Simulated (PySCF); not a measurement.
# PrI2: results and run times by method

PrI2 has 3 atoms, and is taken here with a charge of +1 and with spin multiplicity 1. A run at the B3LYP level (85 basis functions) needed 3.7 s in PySCF, on 2 threads of an Arm Neoverse V2, building on an earlier run.

Neighbour distances: Pr–I 2.82 Å. Single points with forces, run with PySCF 2.14.0. Settings: Pr lcecp-1-SVP with ECP48, I def2-SVP with ECP28 (85 functions); density fitting; 2 f electrons in the core, outside the multiplicity; started from an earlier run. Each one ran with 2 threads of an Arm Neoverse V2.

| Method | Energy (hartree) | HOMO–LUMO gap (eV) | Wall time |
| --- | --- | --- | --- |
| B3LYP | −628.36645 | 3.74 | 3.7 s |
| CAM-B3LYP | −628.12657 | 6.13 | 5.1 s |

No ratio is drawn from the two times, because of a start from an earlier run.

The B3LYP run was launched with `OMP_NUM_THREADS=2 python run.py`.

Each time is the wall time of a single run on a host shared with other jobs, which makes it rough. The results hold for the settings shown, and need not be converged.
